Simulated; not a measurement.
# How long does PBE0 take for Ge3Si5?

Ge3Si5 has 8 atoms, and is taken here as neutral and with spin multiplicity 3, which need not be its ground state. A run at the PBE0-D4/def2-SVP level (186 basis functions) finished in 14 s, on 4 threads of an Intel Xeon 6975P-C (Granite Rapids).

Neighbour distances: Ge–Ge 2.61 Å, Ge–Si 2.37 to 2.62 Å, Si–Si 2.39 to 2.69 Å. Single points, computed with an electronic-structure code. Settings: def2-SVP (186 functions); unrestricted; no search from other starts. Each run used 4 threads of an Intel Xeon 6975P-C (Granite Rapids).

| Method | Energy (hartree) | Wall time | Notes |
| --- | --- | --- | --- |
| PBE-D4 | −7675.63932 | 4.1 s | started from an earlier run |
| r²SCAN-D4 | −7677.12115 | 24 s | started from an earlier run |
| PBE0-D4 | −7675.89200 | 14 s |  |

No ratio to PBE-D4 is drawn for r²SCAN-D4 or PBE0-D4, because of different settings or a start from an earlier run.

The PBE0-D4 run was launched with `dft run in.yaml --threads 4 --pin off --events-out ev --progress --plain --max-ram 4787MiB`.

Times are wall-clock times, each measured once on a host shared with other jobs, which makes it rough. The times of the program are those of a development build of December 2026. Results belong to these settings; their convergence is not shown here.
